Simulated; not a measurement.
# The cost of calculations on GeSiN2H8

GeSiN2H8 has 12 atoms, and is taken here with a charge of +1 and with spin multiplicity 2. A run at the B3LYP/aug-cc-pVDZ level (181 basis functions) needed 7.5 s, on 4 threads of an AMD EPYC 7B13 (Zen 3). Every run below took under ten seconds.

Neighbour distances include: Ge–Si 2.40 Å, Ge–N 1.86 Å, Si–N 1.73 Å, Ge–H 1.54 Å. Single points with forces, run with an electronic-structure code. Settings: unrestricted. Hardware for each run: 4 threads of an AMD EPYC 7B13 (Zen 3).
- SVWN5 (cc-pVDZ, 113 functions): 1.2 s; energy −2475.24741 hartree
- B3LYP (aug-cc-pVDZ, 181 functions): 7.5 s; energy −2480.58965 hartree

No cost ratio is given, since the runs differ in settings.

The B3LYP/aug-cc-pVDZ run was launched with `dft run in.yaml --threads 4 --pin off --events-out ev --progress --plain --max-ram 10444MiB`.

Times are wall-clock times, each measured once on a host shared with other jobs, which makes it rough. The times of the program are those of a development build of December 2026. Unless noted, its times include a search for a lower state from other starts. The results hold for the settings shown, and need not be converged.
